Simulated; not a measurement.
C2H5Sn: results and run times by method

C2H5Sn has 8 atoms, and is taken here with a charge of +1 and with spin multiplicity 1. A run at the CCSD(T)/def2-TZVP level (142 basis functions) finished in 86 s, on 1 thread of an Intel Xeon at 2.5 GHz (Skylake/Cascade Lake). Every run below took under five minutes.

Neighbour distances: Sn–C 2.15 Å, C–C 1.53 Å, C–H 1.10 to 1.11 Å. Single points, run with an electronic-structure code. Settings: core potential. Hardware for each run: 1 thread of an Intel Xeon at 2.5 GHz (Skylake/Cascade Lake).

Method   Basis                       Energy (hartree)  Correlation energy (hartree)  HOMO–LUMO gap (eV)  Wall time  Notes
PBE0     def2-TZVPD (175 functions)  −293.17477        –                             3.71                16 s       also forces
CCSD(T)  def2-TZVP (142 functions)   −292.43491        −0.66270                      –                   86 s       6 frozen orbitals

No cost ratio is given, since the runs differ in settings.

Another geometry was used too. Neighbour distances: Sn–C 2.25 Å, C–C 1.56 Å, C–H 1.09 to 1.11 Å. Single point, computed with an electronic-structure code. Settings: def2-SVP (79 functions); no search from other starts; core potential. r²SCAN-D4 took 4.2 s on 1 thread of an Intel Xeon at 2.5 GHz (Skylake/Cascade Lake). Result: energy −293.19431 hartree.

The CCSD(T)/def2-TZVP run was launched with:
    dft run input.yaml --threads 1 --pin off --max-ram 2610MiB --events-out events.jsonl --progress --plain --runs-dir runs

Each time is the wall time of a single run on a shared host, where other jobs can slow it. The program was a development build of December 2026, and later builds may differ in speed. Unless noted, its times include a search for a lower state from other starts. The results hold for the settings shown, and need not be converged.
